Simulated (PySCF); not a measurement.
# C4H9O3: results and run times by method

C4H9O3 (SMILES CC([O-])OCCO) has 16 atoms, and is taken here with a charge of −1 and with spin multiplicity 1. A run at the ωB97X-D3(BJ)/ma-def2-SVP level (171 basis functions) needed 11 s in PySCF, on 1 thread of an Arm Neoverse V1.

Neighbour distances: C–O 1.32 to 1.47 Å, C–C 1.53 Å, O–H 1.05 Å, C–H 1.10 to 1.14 Å. Single points, computed with PySCF 2.14.0 (with in-house routines). Settings: ma-def2-SVP (171 functions); density fitting. Hardware for each run: 1 thread of an Arm Neoverse V1.

| Method | Energy (hartree) | HOMO–LUMO gap (eV) | Wall time |
| --- | --- | --- | --- |
| OPBE | −383.09216 | 3.14 | 20 s |
| PBE-D3(BJ) | −382.84249 | 3.32 | 20 s |
| ωB97X-D3(BJ) | −383.39913 | 8.85 | 11 s |

At the same numerical settings on the same kind of machine, ωB97X-D3(BJ) took about 0.52 times as long as PBE-D3(BJ). A ratio under one can come from fewer iterations or a quieter host. The highest filled level lies above zero in at least one run, where the extra charge is then held only by the finite basis.

Times are wall-clock times, each measured once on a shared host, where other jobs can slow it. The results hold for the settings shown, and need not be converged.
